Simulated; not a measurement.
# The cost of calculations on Li4F4

Li4F4 has 8 atoms, and is taken here as neutral and with spin multiplicity 3, which need not be its ground state. A run at the PBE0-D4/def2-TZVP level (180 basis functions) needed 15 s, on 4 threads of an Arm Neoverse V1. Every run below took under a minute.

Neighbour distances: Li–F 1.81 Å, Li–Li 2.43 Å. Single points, run with an electronic-structure code. Settings: def2-TZVP (180 functions); unrestricted; no search from other starts. Each one ran with 4 threads of an Arm Neoverse V1.

| Method | Energy (hartree) | Wall time | Notes |
| --- | --- | --- | --- |
| PBE-D4 | −429.40687 | 5.5 s | started from an earlier run |
| r²SCAN-D4 | −429.68157 | 20 s | started from an earlier run |
| PBE0-D4 | −429.38028 | 15 s |  |

No ratio to PBE-D4 is drawn for r²SCAN-D4 or PBE0-D4, because of different settings or a start from an earlier run.

The PBE0-D4 run was launched with `dft run in.yaml --threads 4 --pin off --events-out ev --progress --plain --max-ram 3916MiB`.

Each time is the wall time of a single run on a host shared with other jobs, which makes it rough. The times of the program are those of a development build of December 2026. Results belong to these settings; their convergence is not shown here.
